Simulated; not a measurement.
# What PBEsol and HSE06 cost for TiO2

The system is a periodic cell of composition TiO2. A run at the HSE06 level (48 atoms, 1×1×1 shifted k mesh) needed 34 s, on one NVIDIA H100 GPU and 2 threads of an AMD EPYC 7R13 (Zen 3).

Cell: 48 atoms, space group I4_1/amd, edges of 10.936 Å, angles of 139.7°, 139.7° and 58.4°, 11.31 Å³ per atom. Single points with forces, populations and analysis of states, run with an electronic-structure code. Settings: a 1×1×1 shifted k mesh; no spin polarisation; symmetry off. Each run used one NVIDIA H100 GPU and 2 threads of an AMD EPYC 7R13 (Zen 3).
- PBEsol (plane waves to 420 eV with PAW; also stress): 12 s; gap 3.19 eV, largest force 0.123 eV/Å
- r²SCAN (plane waves to 500 eV with PAW): 13 s; gap 3.59 eV, largest force 0.153 eV/Å
- HSE06 (plane waves to 420 eV with PAW): 34 s; gap 4.85 eV, largest force 0.000 eV/Å

No ratio to PBEsol is drawn for r²SCAN or HSE06, since the runs differ in settings. The gap is 1.66 eV wider with HSE06 than with PBEsol.

The HSE06 run was launched with `dft run in.yaml --threads 2 --pin off --max-ram 30400MiB --runs-dir r --events-out ev --progress --plain --backend cuda --devices 0, --max-vram 18GiB`.

Each time is the wall time of a single run on a host shared with other jobs, which makes it rough. Other jobs may have used the GPU too. The program was a development build of December 2026, and later builds may differ in speed. Gaps are read on the k mesh, which can miss the band edges. The 1×1×1 mesh is coarse, and a denser one would cost more. The results hold for the settings shown, and need not be converged.
